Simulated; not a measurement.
# Timings for Ag2O: PBE, RPA@PBE and more

Ag2O has 3 atoms, and is taken here with a charge of +1 and with spin multiplicity 4, which need not be its ground state. A run at the RPA@PBE/def2-TZVP level (111 basis functions) finished in 3.2 s, on 4 threads of an Arm Neoverse V2, building on an earlier run. Every run below took under a minute.

Neighbour distances: Ag–O 2.07 Å. Single points, run with an electronic-structure code. Settings: def2-TZVP (111 functions); unrestricted; no search from other starts; core potential; started from an earlier run. Each one ran with 4 threads of an Arm Neoverse V2.

| Method | Energy (hartree) | Correlation energy (hartree) | Wall time | Notes |
| --- | --- | --- | --- | --- |
| BLYP-D4 | −368.76749 | – | 3.0 s |  |
| PBE-D4 | −368.77306 | – | 2.8 s |  |
| r²SCAN-D4 | −368.87667 | – | 8.0 s |  |
| BHLYP-D4 | −368.57176 | – | 3.9 s |  |
| r²SCANh-D4 | −368.83103 | – | 9.0 s |  |
| ωB97X-V | −368.69234 | – | 21 s |  |
| B2PLYP | −368.45429 | – | 3.4 s | 1 frozen orbital |
| RPA@PBE | −368.23480 | −1.61889 | 3.2 s | 1 frozen orbital |

No ratio to PBE-D4 is drawn for the higher levels, because of a start from an earlier run.

The RPA@PBE run was launched with `dft run in.yaml --threads 4 --pin off --events-out ev --progress --plain --max-ram 3916MiB`.

Times are wall-clock times, each measured once on a shared host, where other jobs can slow it. The program was a development build of December 2026, and later builds may differ in speed. The results hold for the settings shown, and need not be converged.
